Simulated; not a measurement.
# What PBE and CCSD(T) cost for C3H13AlGeO

C3H13AlGeO has 19 atoms, and is taken here as neutral and with spin multiplicity 1. A run at the CCSD(T)/def2-TZVPP level finished in 28 s, on one NVIDIA H100 GPU and 2 threads of an AMD EPYC 7R13 (Zen 3).

Neighbour distances include: Ge–O 1.84 Å, Al–O 2.00 Å, Al–C 1.98 to 1.99 Å, Ge–H 1.53 to 1.54 Å. Single points, computed with an electronic-structure code. Settings: def2-TZVPP.

| Method | Energy (hartree) | Dipole (D) | Wall time | Hardware | Notes |
| --- | --- | --- | --- | --- | --- |
| LDA | −2510.99059 | 4.89 | 3.1 s | 8 threads, Intel Xeon Platinum 8259CL (Cascade Lake) | also forces |
| PBE-D4 | −2516.22972 | 4.91 | 3.9 s | 8 threads, Intel Xeon Platinum 8259CL (Cascade Lake) | also forces |
| B97M-V | −2516.48134 | 4.97 | 13 s | 8 threads, Intel Xeon Platinum 8259CL (Cascade Lake) | also forces |
| r²SCAN-D4 | −2516.79462 | 5.02 | 6.1 s | 8 threads, Intel Xeon Platinum 8259CL (Cascade Lake) | also forces |
| B3LYP-D4 | −2517.05008 | 5.11 | 12 s | 8 threads, Intel Xeon Platinum 8259CL (Cascade Lake) | also forces |
| PBE0-D4 | −2516.33768 | 5.07 | 8.8 s | 8 threads, Intel Xeon Platinum 8259CL (Cascade Lake) | also forces |
| ωB97M-V | −2516.69450 | 5.16 | 19 s | 8 threads, Intel Xeon Platinum 8259CL (Cascade Lake) | also forces |
| PBE-QIDH | −2515.89096 | – | 11 s | 8 threads, Intel Xeon Platinum 8259CL (Cascade Lake) |  |
| MP2 | −2514.60657 | – | 11 s | 8 threads, Intel Xeon Platinum 8259CL (Cascade Lake) |  |
| CCSD(T) | −2514.57963 | – | 28 s | 1 × NVIDIA H100 + 2 threads, AMD EPYC 7R13 (Zen 3) |  |

At the same numerical settings on the same kind of machine, r²SCAN-D4 took about 1.5 times as long as PBE-D4, and ωB97M-V about 5.0 times. No ratio to PBE-D4 is drawn for PBE-QIDH, MP2 or CCSD(T), since the runs differ in hardware or settings.

The MP2 run was launched with `dft run input.yaml --threads 8 --pin off --max-ram 18432MiB --backend cpu --events-out ev --progress --plain --runs-dir out`.

Each time is the wall time of a single run on a host shared with other jobs, which makes it rough. Other jobs may have used the GPU too. The times of the program are those of a development build of December 2026. Unless noted, its times include a search for a lower state from other starts. Results belong to these settings; their convergence is not shown here.
